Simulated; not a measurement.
# How long does r²SCAN take for CH2F2OSi?

CH2F2OSi (SMILES O[Si+](F)[CH]F) has 7 atoms, and is taken here with a charge of +1 and with spin multiplicity 2. A run at the r²SCAN-D4/def2-SVP level (84 basis functions) finished in 1.1 s, on 2 threads of an Intel Xeon 6975P-C (Granite Rapids). Every run below took under ten seconds.

Neighbour distances include: Si–F 1.56 Å, Si–O 1.55 Å, Si–C 1.83 Å, C–F 1.30 Å. Single points, run with an electronic-structure code. Settings: unrestricted. Each one ran with 2 threads of an Intel Xeon 6975P-C (Granite Rapids).
- r²SCAN-D4 (def2-SVP, 84 functions; no search from other starts): 1.1 s; energy −602.92905 hartree
- HF (STO-3G, 31 functions): 0.16 s; energy −593.86306 hartree

No ratio is drawn from the two times, since the runs differ in settings.

The r²SCAN-D4/def2-SVP run was launched with `dft run input.yaml --threads 2 --pin off --max-ram 4350MiB --events-out events.jsonl --progress --plain --runs-dir runs`.

Times are wall-clock times, each measured once on a shared host, where other jobs can slow it. The times of the program are those of a development build of December 2026. Unless noted, its times include a search for a lower state from other starts. Results belong to these settings; their convergence is not shown here.
